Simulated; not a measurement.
How long does HSE06 take for Al12SbN11?

The system is a supercell of composition Al12SbN11 with a charge of +1 per cell. A run at the HSE06 level (24 atoms, 1×1×1 shifted k mesh) needed 8.8 s, on one NVIDIA H100 GPU and 4 threads of an AMD EPYC 7R13 (Zen 3). Every run below took under a minute.

Cell: 24 atoms, edges of 6.191, 6.191 and 9.287 Å, angles of 60°, 10.49 Å³ per atom. Single points with forces, populations and analysis of states, computed with an electronic-structure code. Settings: a 1×1×1 shifted k mesh; spin-polarised; symmetry off.

Method  Basis        Gap (eV)  Largest force (eV/Å)  Net moment (μB)  Wall time  Hardware
r²SCAN  PAW, 500 eV  1.12      0.355                 1.00             15 s       4 threads, AMD EPYC 7R13 (Zen 3)
HSE06   PAW, 420 eV  1.93      0.255                 1.00             8.8 s      1 × NVIDIA H100 + 4 threads, AMD EPYC 7R13 (Zen 3)

No cost ratio is given, since the runs differ in hardware and settings. At one k point in this cell, the results of HSE06 may be off.

The HSE06 run was launched with:
    dft run in.yaml --threads 4 --pin off --max-ram 42750MiB --runs-dir r --events-out ev --progress --plain --backend cuda --devices 0, --max-vram 37GiB

Each time is the wall time of a single run on a host shared with other jobs, which makes it rough. Other jobs may have used the GPU too. The times of the program are those of a development build of December 2026. With spin, its times can include a search for a lower state. Gaps lie between the cell's highest filled and lowest empty level on the k mesh. The 1×1×1 mesh is coarse, and a denser one would cost more. The results hold for the settings shown, and need not be converged.
